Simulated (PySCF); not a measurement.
# The cost of calculations on C6H3FNP

C6H3FNP (SMILES N#Cc1cccc(F)p1) has 12 atoms, and is taken here as neutral and with spin multiplicity 1. An NMR calculation at the PBE0/pcSseg-1 level (175 basis functions) took 20 s in PySCF, on 1 thread of an Arm Neoverse V1.

Neighbour distances include: C–P 1.74 to 1.75 Å, C–F 1.35 Å, C–N 1.15 Å, C–C 1.38 to 1.41 Å. NMR calculations, computed with PySCF 2.14.0 (with in-house routines). Settings: density fitting. Each one ran with 1 thread of an Arm Neoverse V1.

| Method | Basis | Mean C shielding (ppm) | Mean H shielding (ppm) | HOMO–LUMO gap (eV) | Wall time | Notes |
| --- | --- | --- | --- | --- | --- | --- |
| PW91 | def2-SVPD (211 functions) | 52.5 | 23.53 | 3.45 | 22 s | continuum solvent, dichloromethane |
| PBE0 | pcSseg-1 (175 functions) | 37.6 | 23.69 | 5.19 | 20 s |  |
| ωB97X-D | aug-cc-pVDZ (238 functions) | 54.7 | 23.78 | 8.51 | 48 s | also field gradients |

No ratio to PW91/def2-SVPD is drawn for PBE0/pcSseg-1 or ωB97X-D/aug-cc-pVDZ, since the runs differ in settings.

Times are wall-clock times, each measured once on a shared host, where other jobs can slow it. Results belong to these settings; their convergence is not shown here.
